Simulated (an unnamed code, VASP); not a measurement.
CuSbS3 at 2 levels of theory: results, times and hardware

The system is a crystal of composition CuSbS3. A relaxation of cell and atoms at the r²SCAN+rVV10 level (5 atoms, 6×6×6 k mesh) took 20 min in VASP, with 1 MPI rank on an Intel Xeon.

Starting cell: 5 atoms, space group Pm-3m, edges of 4.907 Å, angles of 90°, 23.63 Å³ per atom. Relaxation of cell and atoms, run with VASP 6.6.1. Settings: plane waves to 660 eV with PAW (Cu, S, Sb); a 6×6×6 k mesh; no spin polarisation. r²SCAN+rVV10 took 20 min with 1 MPI rank on an Intel Xeon. Result: relaxed volume 23.97 Å³/atom, no gap.

The time of r²SCAN+rVV10 includes a first relaxation with PBE, which took 3.8 min.

Starting cell: 10 atoms, space group P1, edges of 4.946, 4.893 and 9.898 Å, angles of 88.4°, 90° and 91.2°, 23.94 Å³ per atom. Relaxation of cell and atoms, run with the unnamed code. Further output: fields on a grid. Settings: plane waves to 420 eV with PAW; a 4×4×2 k mesh; no spin polarisation; PBEsol. Result: relaxed volume 20.28 Å³/atom, no gap.

Each step of the r²SCAN+rVV10 run was launched with:
    mpirun -np 1 vasp_std > vasp.out

Times are wall-clock times, each measured once on a host shared with other jobs, which makes it rough. The unnamed code was a development build of December 2026. Results belong to these settings; their convergence is not shown here.
